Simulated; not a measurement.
# How long does r²SCANh take for Cd16Te15Se?

The system is a supercell of composition Cd16Te15Se with a charge of +1 per cell. A run at the r²SCANh level (32 atoms, 1×1×1 shifted k mesh) finished in 3.2 min, on one NVIDIA H100 GPU and 2 threads of an AMD EPYC 7R13 (Zen 3). Every run below took under five minutes.

Cell: 32 atoms, edges of 11.356 Å, angles of 109.5°, 35.23 Å³ per atom. Single points with forces, computed with an electronic-structure code. Settings: a 1×1×1 shifted k mesh; spin-polarised; total moment held. Hardware for each run: one NVIDIA H100 GPU and 2 threads of an AMD EPYC 7R13 (Zen 3).
- LDA (plane waves to 420 eV with PAW (an earlier set)): 15 s; no gap, largest force 0.040 eV/Å, net moment 1.00 μB
- PBE (plane waves to 550 eV with PAW (an earlier set)): 6.6 s; no gap, largest force 0.036 eV/Å, net moment 1.00 μB
- r²SCAN (plane waves to 500 eV with PAW (an earlier set)): 14 s; no gap, largest force 0.019 eV/Å, net moment 1.00 μB

No ratio to PBE is drawn for r²SCAN, since the runs differ in settings.

Cell: 32 atoms, edges of 11.356 Å, angles of 109.5°, 35.23 Å³ per atom. Its atoms' positions may differ from those above. Single point with forces, run with an electronic-structure code. Settings: plane waves to 500 eV with PAW (an earlier set); a 1×1×1 shifted k mesh; spin-polarised; total moment held. r²SCANh took 3.2 min on one NVIDIA H100 GPU and 2 threads of an AMD EPYC 7R13 (Zen 3). Result: largest force 0.048 eV/Å.

At one k point in this cell, the results of r²SCANh may be off.

Each time is the wall time of a single run on a shared host, where other jobs can slow it. Other jobs may have used the GPU too. The program was a development build of December 2026, and later builds may differ in speed. With spin, its times can include a search for a lower state. The 1×1×1 mesh is coarse, and a denser one would cost more. Results belong to these settings; their convergence is not shown here.
